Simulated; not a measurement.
# The cost of calculations on C2H5FSn

C2H5FSn has 9 atoms, and is taken here as neutral and with spin multiplicity 1. A run at the CCSD(T)/def2-TZVPP level (213 basis functions) needed 34 s, on 4 threads of an AMD EPYC 9R45 (Zen 5).

Neighbour distances include: Sn–F 1.97 Å, Sn–C 2.59 Å, C–C 1.35 Å, Sn–H 1.79 Å. Single points, run with an electronic-structure code. Settings: core potential. Each run used 4 threads of an AMD EPYC 9R45 (Zen 5).

| Method | Basis | Energy (hartree) | Correlation energy (hartree) | HOMO–LUMO gap (eV) | Dipole (D) | Wall time | Notes |
| --- | --- | --- | --- | --- | --- | --- | --- |
| LDA | def2-TZVPP (213 functions) | −391.71176 | – | 3.32 | – | 0.50 s |  |
| revPBE-D4 | def2-TZVPP (213 functions) | −393.45333 | – | 3.37 | – | 0.75 s |  |
| B97M-V | def2-TZVPP (213 functions) | −393.40899 | – | 3.64 | – | 2.4 s |  |
| r²SCAN-D4 | def2-TZVPP (213 functions) | −393.43332 | – | 3.73 | 3.26 | 1.4 s | also forces |
| HSE06-D4 | def2-TZVPP (213 functions) | −393.24355 | – | 4.38 | – | 1.1 s |  |
| PBE0-D4 | def2-TZVPP (213 functions) | −393.25455 | – | 5.14 | – | 0.90 s |  |
| r²SCAN0-D4 | def2-TZVPP (213 functions) | −393.37926 | – | 5.39 | – | 1.4 s |  |
| PBE-QIDH | def2-TZVPP (213 functions) | −393.02482 | – | – | – | 1.8 s | 7 frozen orbitals |
| MP2 | def2-QZVPP (403 functions) | −392.69112 | −1.17337 | – | – | 5.5 s | 7 frozen orbitals |
| RPA@PBE | def2-TZVPP (213 functions) | −392.85602 | −1.40752 | – | – | 2.4 s | 7 frozen orbitals |
| CCSD(T) | def2-TZVPP (213 functions) | −392.47028 | −0.96358 | – | – | 34 s | 7 frozen orbitals |

At the same numerical settings on the same kind of machine, PBE-QIDH/def2-TZVPP took about 0.77 times as long as B97M-V/def2-TZVPP, RPA@PBE/def2-TZVPP about as long and CCSD(T)/def2-TZVPP about 14 times. A ratio under one can come from fewer iterations or a quieter host. No ratio to B97M-V/def2-TZVPP is drawn for PBE0-D4/def2-TZVPP or MP2/def2-QZVPP, because of different settings or a very short run.

The CCSD(T)/def2-TZVPP run was launched with `dft run in.yaml --threads 4 --pin off --events-out ev --progress --plain --max-ram 10444MiB`.

Times are wall-clock times, each measured once on a host shared with other jobs, which makes it rough. The program was a development build of December 2026, and later builds may differ in speed. Unless noted, its times include a search for a lower state from other starts. Results belong to these settings; their convergence is not shown here.
